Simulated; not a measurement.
# The cost of calculations on BSiHO

BSiHO has 4 atoms, and is taken here as neutral and with spin multiplicity 3, which need not be its ground state. A run at the CCSD(T)/def2-QZVPP level (214 basis functions) needed 63 s, on 4 threads of an Arm Neoverse V1.

Neighbour distances: B–Si 2.03 Å, B–O 1.21 Å, Si–H 1.52 Å. Single points, run with an electronic-structure code.

| Method | Basis | Energy (hartree) | Correlation energy (hartree) | Wall time | Hardware | Notes |
| --- | --- | --- | --- | --- | --- | --- |
| LDA | cc-pVDZ (51 functions) | −388.11746 | – | 1.1 s | 1 thread, Arm Neoverse V1 | unrestricted |
| PBE | cc-pVDZ (51 functions) | −389.84256 | – | 1.3 s | 1 thread, Arm Neoverse V1 | unrestricted |
| r²SCAN | cc-pVDZ (51 functions) | −390.03102 | – | 3.5 s | 1 thread, Arm Neoverse V1 | unrestricted |
| HF | cc-pVDZ (51 functions) | −389.03068 | – | 0.60 s | 1 thread, Arm Neoverse V1 | unrestricted |
| B3LYP | cc-pVDZ (51 functions) | −390.12740 | – | 1.8 s | 1 thread, Arm Neoverse V1 | unrestricted |
| PBE0 | cc-pVDZ (51 functions) | −389.86995 | – | 1.8 s | 1 thread, Arm Neoverse V1 | unrestricted |
| ωB97M-V | cc-pVDZ (51 functions) | −390.05272 | – | 8.5 s | 1 thread, Arm Neoverse V1 | unrestricted |
| B2PLYP | cc-pVDZ (51 functions) | −389.89316 | – | 3.2 s | 1 thread, Arm Neoverse V1 | 7 frozen orbitals; unrestricted |
| MP2 | def2-SVP (51 functions) | −389.17266 | −0.32344 | 1.0 s | 1 thread, Arm Neoverse V1 | 7 frozen orbitals; restricted open-shell |
| RPA@PBE | cc-pVDZ (51 functions) | −389.53296 | −0.53372 | 2.0 s | 1 thread, Arm Neoverse V1 | 7 frozen orbitals; unrestricted |
| SC-NEVPT2(10,10) | cc-pVDZ (51 functions) | −389.33424 | – | 12 s | 1 thread, Arm Neoverse V1 | frozen core; restricted open-shell |
| CCSD(T) | cc-pVDZ (51 functions) | −389.38651 | −0.35583 | 5.5 s | 1 thread, Arm Neoverse V1 | 7 frozen orbitals; unrestricted |
| CCSD(T) | def2-TZVPP (118 functions) | −389.50360 | −0.43387 | 13 s | 1 × NVIDIA H100 + 2 threads, AMD EPYC 7R13 (Zen 3) | 7 frozen orbitals; unrestricted |
| CCSD(T) | def2-QZVPP (214 functions) | −389.54419 | −0.46146 | 63 s | 4 threads, Arm Neoverse V1 | 7 frozen orbitals; unrestricted |
| CCSDT | 6-31G (33 functions) | −389.17745 | −0.23891 | 45 s | 1 thread, Arm Neoverse V1 | 7 frozen orbitals; unrestricted; density fitting; also forces |
| CCSDT(Q) | cc-pVDZ (51 functions) | −389.38899 | −0.35831 | 78 s | 1 thread, Arm Neoverse V1 | 7 frozen orbitals; unrestricted |

No ratio to PBE/cc-pVDZ is drawn for the higher levels, because of different hardware or settings or searches for a lower state. CCSDT(Q)/cc-pVDZ lies 2.48 millihartree below CCSD(T)/cc-pVDZ.

The CCSD(T)/def2-QZVPP run was launched with `dft run in.yaml --threads 4 --pin off --events-out ev --progress --plain --max-ram 9574MiB`.

Each time is the wall time of a single run on a shared host, where other jobs can slow it. Other jobs may have used the GPU too. The times of the program are those of a development build of December 2026. Unless noted, its times include a search for a lower state from other starts. The results hold for the settings shown, and need not be converged.
